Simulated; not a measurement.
# C3H5Al at 6 levels of theory: results, times and hardware

C3H5Al has 9 atoms, and is taken here as neutral and with spin multiplicity 1. A run at the CCSD(T)/def2-TZVPP level (205 basis functions) needed 66 s, on 2 threads of an Arm Neoverse V1.

Neighbour distances: Al–C 1.98 Å, C–C 1.34 to 1.49 Å, C–H 1.09 to 1.10 Å. Single points, run with an electronic-structure code. Settings: def2-TZVPP (205 functions). Each run used 2 threads of an Arm Neoverse V1.

| Method | Energy (hartree) | Correlation energy (hartree) | HOMO–LUMO gap (eV) | Wall time | Notes |
| --- | --- | --- | --- | --- | --- |
| PBE-D4 | −359.45659 | – | – | 2.7 s |  |
| r²SCAN-D4 | −359.64323 | – | – | 6.0 s |  |
| B3LYP-D4 | −359.79151 | – | – | 3.0 s |  |
| PBE0-D4 | −359.49281 | – | 4.32 | 3.5 s |  |
| ωB97M-V | −359.67517 | – | – | 11 s |  |
| CCSD(T) | −359.04985 | −0.62093 | – | 66 s | 8 frozen orbitals |

On like hardware and at like settings, r²SCAN-D4 took about 2.2 times as long as PBE-D4, ωB97M-V about 4.1 times and CCSD(T) about 24 times.

The CCSD(T) run was launched with `dft run in.yaml --threads 2 --pin off --events-out ev --progress --plain --max-ram 4352MiB`.

Times are wall-clock times, each measured once on a shared host, where other jobs can slow it. The times of the program are those of a development build of December 2026. Unless noted, its times include a search for a lower state from other starts. The results hold for the settings shown, and need not be converged.
